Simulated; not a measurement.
# C4H8O2S2: results and run times by method

C4H8O2S2 (SMILES CS(=O)(=O)C1CCS1) has 16 atoms, and is taken here as neutral and with spin multiplicity 1. A run at the r²SCAN-D4/def2-SVP level (160 basis functions) needed 2.6 s, on 4 threads of an Arm Neoverse V1. Every run below took under ten seconds.

Neighbour distances: S–O 1.44 Å, C–S 1.81 to 1.84 Å, C–C 1.52 to 1.53 Å, C–H 1.08 to 1.09 Å. Single points, computed with an electronic-structure code. Each one ran with 4 threads of an Arm Neoverse V1.

| Method | Basis | Energy (hartree) | Wall time | Notes |
| --- | --- | --- | --- | --- |
| r²SCAN-D4 | def2-SVP (160 functions) | −1103.28835 | 2.6 s | no search from other starts |
| HF | STO-3G (56 functions) | −1087.92276 | 0.28 s |  |

No ratio is drawn from the two times, since the runs differ in settings.

The r²SCAN-D4/def2-SVP run was launched with `dft run input.yaml --threads 4 --pin off --max-ram 7830MiB --events-out events.jsonl --progress --plain --runs-dir runs`.

Each time is the wall time of a single run on a host shared with other jobs, which makes it rough. The program was a development build of December 2026, and later builds may differ in speed. Unless noted, its times include a search for a lower state from other starts. Results belong to these settings; their convergence is not shown here.
